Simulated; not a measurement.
# What PBE and HSE06 cost for GaSi23HO48

The system is a supercell of composition GaSi23HO48. A run at the HSE06 level (73 atoms, 1×1×1 k mesh) took 13 s, on one NVIDIA H100 GPU and 4 threads of an AMD EPYC 7R13 (Zen 3), building on an earlier run. Every run below took under a minute.

Cell: 73 atoms, edges of 10.042, 10.042 and 11.019 Å, angles of 90°, 90° and 120°, 13.18 Å³ per atom. Single points with forces, run with an electronic-structure code. Settings: a 1×1×1 k mesh; no spin polarisation. Hardware for each run: one NVIDIA H100 GPU and 4 threads of an AMD EPYC 7R13 (Zen 3).

| Method | Basis | Gap (eV) | Largest force (eV/Å) | Wall time | Notes |
| --- | --- | --- | --- | --- | --- |
| PBE | PAW (an earlier set), 420 eV | 5.20 | 0.019 | 6.0 s | started from an earlier run |
| r²SCAN | PAW (an earlier set), 500 eV | 5.83 | 0.412 | 6.1 s |  |
| HSE06 | PAW (an earlier set), 420 eV | 7.03 | 0.559 | 13 s | started from an earlier run; also populations and analysis of states |

No ratio to PBE is drawn for r²SCAN or HSE06, since the runs differ in settings. The gap is 1.83 eV wider with HSE06 than with PBE.

Each time is the wall time of a single run on a host shared with other jobs, which makes it rough. Other jobs may have used the GPU too. The program was a development build of December 2026, and later builds may differ in speed. Gaps lie between the cell's highest filled and lowest empty level on the k mesh. The 1×1×1 mesh is coarse, and a denser one would cost more. The results hold for the settings shown, and need not be converged.
